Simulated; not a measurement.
The cost of calculations on In64GeP63

The system is a supercell of composition In64GeP63 with a charge of +1 per cell. A run at the HSE06 level (128 atoms, 1×1×1 shifted k mesh) finished in 2.6 min, on one NVIDIA H100 GPU and 4 threads of an AMD EPYC 7R13 (Zen 3), building on an earlier run. Every run below took under five minutes.

Cell: 128 atoms, edges of 16.711 Å, angles of 60°, 25.78 Å³ per atom. Single points with forces, run with an electronic-structure code. Settings: no spin polarisation. Each one ran with one NVIDIA H100 GPU and 4 threads of an AMD EPYC 7R13 (Zen 3).

Method  Basis                         k mesh         Gap (eV)  Largest force (eV/Å)  Wall time  Notes
PBE     PAW (an earlier set), 420 eV  2×2×2 shifted  none      0.251                 50 s       started from an earlier run; also populations and analysis of states
r²SCAN  PAW (an earlier set), 500 eV  2×2×2 shifted  none      0.242                 18 s
HSE06   PAW (an earlier set), 420 eV  1×1×1 shifted  –         0.341                 2.6 min    started from an earlier run; also populations and analysis of states

No ratio to PBE is drawn for r²SCAN or HSE06, since the runs differ in settings. At one k point in this cell, the results of HSE06 may be off.

Times are wall-clock times, each measured once on a host shared with other jobs, which makes it rough. Other jobs may have used the GPU too. The program was a development build of December 2026, and later builds may differ in speed. The results hold for the settings shown, and need not be converged.
